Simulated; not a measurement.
# Timings for GeN3H7: r²SCAN, CCSD(T) and more

GeN3H7 (SMILES N[NH][GeH2][NH2]) has 11 atoms, and is taken here as neutral and with spin multiplicity 1. A run at the CCSD(T)/def2-SVP level (109 basis functions) finished in 23 s, on 2 threads of an Intel Xeon Platinum 8259CL (Cascade Lake).

Neighbour distances: Ge–N 1.83 Å, N–N 1.40 Å, Ge–H 1.54 to 1.55 Å, N–H 1.02 Å. Single points, run with an electronic-structure code. Each run used 2 threads of an Intel Xeon Platinum 8259CL (Cascade Lake).
- MP2 (def2-TZVPP, 239 functions; 12 frozen orbitals): 14 s; energy −2243.74497 hartree, correlation energy −0.90558 hartree
- CCSD(T) (def2-SVP, 109 functions; 12 frozen orbitals): 23 s; energy −2243.17310 hartree, correlation energy −0.80292 hartree

No ratio is drawn from the two times, since the runs differ in settings.

Another geometry was used too. Neighbour distances: Ge–N 1.80 to 1.84 Å, N–N 1.43 Å, Ge–H 1.50 to 1.51 Å, N–H 1.01 to 1.02 Å. Single point, computed with an electronic-structure code. Settings: def2-SVP (109 functions); no search from other starts. r²SCAN-D4 took 3.3 s on 2 threads of an Intel Xeon Platinum 8259CL (Cascade Lake). Result: energy −2244.94909 hartree, HOMO–LUMO gap 5.79 eV.

The CCSD(T)/def2-SVP run was launched with `dft run input.yaml --threads 2 --pin off --max-ram 5220MiB --events-out events.jsonl --progress --plain --runs-dir runs`.

Times are wall-clock times, each measured once on a shared host, where other jobs can slow it. The program was a development build of December 2026, and later builds may differ in speed. Unless noted, its times include a search for a lower state from other starts. The results hold for the settings shown, and need not be converged.
